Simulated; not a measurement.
# Mg2ZnO3: results and run times by method

The system is a crystal of composition Mg2ZnO3. A run at the r²SCAN level (6 atoms, 12×12×12 k mesh) needed 18 s, on 2 threads of an Arm Neoverse V2. Every run below took under a minute.

Cell: 6 atoms, space group I4/mmm, edges of 6.676 Å, angles of 154.1°, 154.1° and 36.9°, 9.45 Å³ per atom. Single points with forces, stress and bands on a path, run with an electronic-structure code. Settings: a 12×12×12 k mesh; no spin polarisation. Hardware for each run: 2 threads of an Arm Neoverse V2.
- PBE (plane waves to 420 eV with PAW): 7.3 s; gap 2.45 eV, pressure 6.4 GPa, largest force 0.088 eV/Å
- r²SCAN (plane waves to 500 eV with PAW): 18 s; gap 3.15 eV, pressure 0.0 GPa, largest force 0.005 eV/Å

No cost ratio is given, since the runs differ in settings.

Starting cell: 6 atoms, space group P-4m2, edges of 2.856, 2.856 and 8.379 Å, angles of 90°, 11.39 Å³ per atom. Relaxation of cell and atoms, computed with an electronic-structure code. Settings: plane waves to 500 eV with PAW; an 8×8×4 k mesh; no spin polarisation. r²SCAN+rVV10 took 51 s on 2 threads of an Arm Neoverse V2. Result: relaxed volume 11.07 Å³/atom, gap 1.11 eV.

The r²SCAN run was launched with `dft run input.yaml --threads 2 --pin off --max-ram 3686MiB --backend cpu --events-out ev --progress --plain --runs-dir out`.

Each time is the wall time of a single run on a host shared with other jobs, which makes it rough. The times of the program are those of a development build of December 2026. Gaps are read on the k mesh, which can miss the band edges. Results belong to these settings; their convergence is not shown here.
